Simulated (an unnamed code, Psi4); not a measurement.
# The cost of calculations on C6H12HgNO4

C6H12HgNO4 has 24 atoms, and is taken here with a charge of −1 and with spin multiplicity 3, which need not be its ground state. A run at the PBEh-3c/def2-mSVP level (221 basis functions) needed 90 s in Psi4, on 1 thread of an Intel Xeon Platinum 8488C (Sapphire Rapids).

Neighbour distances include: Hg–O 2.42 to 2.46 Å, Hg–N 2.10 Å, C–O 1.25 Å, C–N 1.45 Å. Single points, run with Psi4 1.11. Settings: unrestricted; density fitting; core potential.
- FT97 (def2-TZVP, 456 functions): 6.0 min on 1 thread of an Intel Xeon Platinum 8259CL (Cascade Lake); energy −744.97772 hartree
- PBEh-3c (def2-mSVP, 221 functions; also forces): 90 s on 1 thread of an Intel Xeon Platinum 8488C (Sapphire Rapids); energy −743.69656 hartree

No cost ratio is given, since the runs differ in hardware and settings. The highest filled level lies above zero in at least one run, where the extra charge is then held only by the finite basis.

Another geometry was used too. Neighbour distances include: Hg–O 2.41 to 2.47 Å, Hg–N 2.10 Å, C–O 1.24 to 1.25 Å, C–N 1.45 Å. Single point, run with the unnamed code. Settings: def2-SVPD (363 functions); unrestricted; no search from other starts; core potential. r²SCAN-D4 result: energy −744.33021 hartree.

The PBEh-3c/def2-mSVP run was launched with `python c6h12hgno4.py`.

Times are wall-clock times, each measured once on a host shared with other jobs, which makes it rough. The unnamed code was a development build of December 2026. The results hold for the settings shown, and need not be converged.
